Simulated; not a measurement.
# How long does CCSD(T) take for C3H4F2Si?

C3H4F2Si (SMILES C#C[Si](C)(F)F) has 10 atoms, and is taken here as neutral and with spin multiplicity 1. A run at the CCSD(T)/def2-TZVPP level (253 basis functions) needed 2.7 min, on 4 threads of an Arm Neoverse V2. Every run below took under five minutes.

Neighbour distances: Si–F 1.59 Å, Si–C 1.81 to 1.84 Å, C–C 1.21 Å, C–H 1.07 to 1.09 Å. Single points, run with an electronic-structure code. Each run used 4 threads of an Arm Neoverse V2.

| Method | Basis | Energy (hartree) | Correlation energy (hartree) | HOMO–LUMO gap (eV) | Dipole (D) | Wall time | Notes |
| --- | --- | --- | --- | --- | --- | --- | --- |
| LDA | def2-TZVPP (253 functions) | −602.63003 | – | 6.04 | – | 1.1 s |  |
| BLYP-D4 | def2-TZVPP (253 functions) | −606.10206 | – | 6.09 | – | 1.9 s |  |
| B97M-V | def2-TZVPP (253 functions) | −606.01202 | – | 6.65 | – | 7.0 s |  |
| r²SCAN-D4 | def2-TZVPP (253 functions) | −605.97548 | – | 6.62 | 2.40 | 4.2 s | also forces |
| CAM-B3LYP-D4 | def2-TZVPP (253 functions) | −606.05763 | – | 10.85 | – | 2.8 s |  |
| HSE06-D4 | def2-TZVPP (253 functions) | −605.67423 | – | 7.54 | – | 2.6 s |  |
| PBE0-D4 | def2-TZVPP (253 functions) | −605.69599 | – | 8.33 | – | 2.5 s |  |
| B2PLYP | def2-TZVPP (253 functions) | −605.82974 | – | – | – | 4.9 s | 10 frozen orbitals |
| MP2 | def2-QZVPP (475 functions) | −605.20093 | −1.17169 | – | – | 18 s | 10 frozen orbitals |
| RPA@PBE | def2-TZVPP (253 functions) | −605.63242 | −1.69366 | – | – | 4.2 s | 10 frozen orbitals |
| CCSD(T) | def2-TZVPP (253 functions) | −605.15577 | −1.15052 | – | – | 2.7 min | 10 frozen orbitals |

At the same numerical settings on the same kind of machine, B2PLYP/def2-TZVPP took about 4.5 times as long as LDA/def2-TZVPP, RPA@PBE/def2-TZVPP about 3.8 times and CCSD(T)/def2-TZVPP about 150 times. No ratio to LDA/def2-TZVPP is drawn for r²SCAN-D4/def2-TZVPP or MP2/def2-QZVPP, since the runs differ in settings.

The CCSD(T)/def2-TZVPP run was launched with `dft run in.yaml --threads 4 --pin off --events-out ev --progress --plain --max-ram 10444MiB`.

Each time is the wall time of a single run on a host shared with other jobs, which makes it rough. The program was a development build of December 2026, and later builds may differ in speed. Unless noted, its times include a search for a lower state from other starts. The results hold for the settings shown, and need not be converged.
